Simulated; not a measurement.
# What PBE and RPA@PBE cost for AsP3

AsP3 has 4 atoms, and is taken here as neutral and with spin multiplicity 3, which need not be its ground state. A run at the RPA@PBE/def2-TZVP level (159 basis functions) needed 3.0 s, on 4 threads of an Arm Neoverse V2, building on an earlier run. Every run below took under ten seconds.

Neighbour distances: As–P 2.33 Å, P–P 2.20 to 2.26 Å. Single points, computed with an electronic-structure code. Settings: unrestricted; no search from other starts. Hardware for each run: 4 threads of an Arm Neoverse V2.

| Method | Basis | Energy (hartree) | Correlation energy (hartree) | Wall time | Notes |
| --- | --- | --- | --- | --- | --- |
| PBE-D4 | def2-TZVP (159 functions) | −3259.19091 | – | 1.9 s | started from an earlier run |
| B97M-V | def2-TZVP (159 functions) | −3259.29891 | – | 8.0 s | started from an earlier run |
| r²SCAN-D4 | def2-TZVP (159 functions) | −3259.89368 | – | 5.5 s | started from an earlier run |
| HF | STO-3G (45 functions) | −3220.01512 | – | 0.25 s |  |
| CAM-B3LYP-D4 | def2-TZVP (159 functions) | −3260.10140 | – | 3.5 s | started from an earlier run |
| LC-ωPBE | def2-TZVP (159 functions) | −3259.32133 | – | 2.9 s | started from an earlier run |
| PBE0-D4 | def2-TZVP (159 functions) | −3259.32749 | – | 3.2 s | started from an earlier run |
| PBE-QIDH | def2-TZVP (159 functions) | −3258.72614 | – | 5.5 s | 24 frozen orbitals; started from an earlier run |
| RPA@PBE | def2-TZVP (159 functions) | −3257.43423 | −1.04757 | 3.0 s | 24 frozen orbitals; started from an earlier run |

No ratio to PBE-D4/def2-TZVP is drawn for the higher levels, because of a start from an earlier run. ⟨S²⟩ of the unrestricted determinant reaches 2.16, against 2.00 for a pure spin state.

The RPA@PBE/def2-TZVP run was launched with `dft run in.yaml --threads 4 --pin off --events-out ev --progress --plain --max-ram 3916MiB`.

Times are wall-clock times, each measured once on a host shared with other jobs, which makes it rough. The program was a development build of December 2026, and later builds may differ in speed. Results belong to these settings; their convergence is not shown here.
